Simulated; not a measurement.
# The cost of calculations on CH9AlSSi2

CH9AlSSi2 has 14 atoms, and is taken here as neutral and with spin multiplicity 1. A run at the CCSD(T)/def2-TZVPP level (325 basis functions) finished in 17 min, on 4 threads of an Arm Neoverse V2.

Neighbour distances include: Al–S 2.52 Å, Al–Si 2.46 Å, C–S 1.82 Å, Si–C 1.88 to 1.94 Å. Single points, run with an electronic-structure code. Each one ran with 4 threads of an Arm Neoverse V2.

| Method | Basis | Energy (hartree) | Correlation energy (hartree) | HOMO–LUMO gap (eV) | Dipole (D) | Wall time | Notes |
| --- | --- | --- | --- | --- | --- | --- | --- |
| LDA | def2-TZVPP (325 functions) | −1257.98832 | – | 3.89 | – | 2.0 s |  |
| BLYP-D4 | def2-TZVPP (325 functions) | −1263.14676 | – | 4.01 | – | 3.3 s |  |
| B97M-V | def2-TZVPP (325 functions) | −1262.86510 | – | 4.38 | – | 15 s |  |
| r²SCAN-D4 | def2-TZVPP (325 functions) | −1263.03325 | – | 4.47 | 2.38 | 8.0 s | also forces |
| HSE06-D4 | def2-TZVPP (325 functions) | −1262.59588 | – | 5.13 | – | 6.5 s |  |
| PBE0-D4 | def2-TZVPP (325 functions) | −1262.62664 | – | 5.90 | – | 6.0 s |  |
| r²SCAN0-D4 | def2-TZVPP (325 functions) | −1263.01636 | – | 6.19 | – | 9.5 s |  |
| B2PLYP | def2-TZVPP (325 functions) | −1262.62936 | – | – | – | 10 s | 21 frozen orbitals |
| MP2 | def2-QZVPP (607 functions) | −1261.24574 | −0.74709 | – | – | 40 s | 21 frozen orbitals |
| RPA@PBE | def2-TZVPP (325 functions) | −1261.68106 | −1.29634 | – | – | 9.0 s | 21 frozen orbitals |
| CCSD(T) | def2-TZVPP (325 functions) | −1261.26882 | −0.80813 | – | – | 17 min | 21 frozen orbitals |

With matching settings and hardware, B2PLYP/def2-TZVPP took about 5.0 times as long as LDA/def2-TZVPP, RPA@PBE/def2-TZVPP about 4.5 times and CCSD(T)/def2-TZVPP about 500 times. No ratio to LDA/def2-TZVPP is drawn for r²SCAN-D4/def2-TZVPP or MP2/def2-QZVPP, since the runs differ in settings.

The CCSD(T)/def2-TZVPP run was launched with `dft run in.yaml --threads 4 --pin off --events-out ev --progress --plain --max-ram 10444MiB`.

Times are wall-clock times, each measured once on a shared host, where other jobs can slow it. The program was a development build of December 2026, and later builds may differ in speed. Unless noted, its times include a search for a lower state from other starts. Results belong to these settings; their convergence is not shown here.
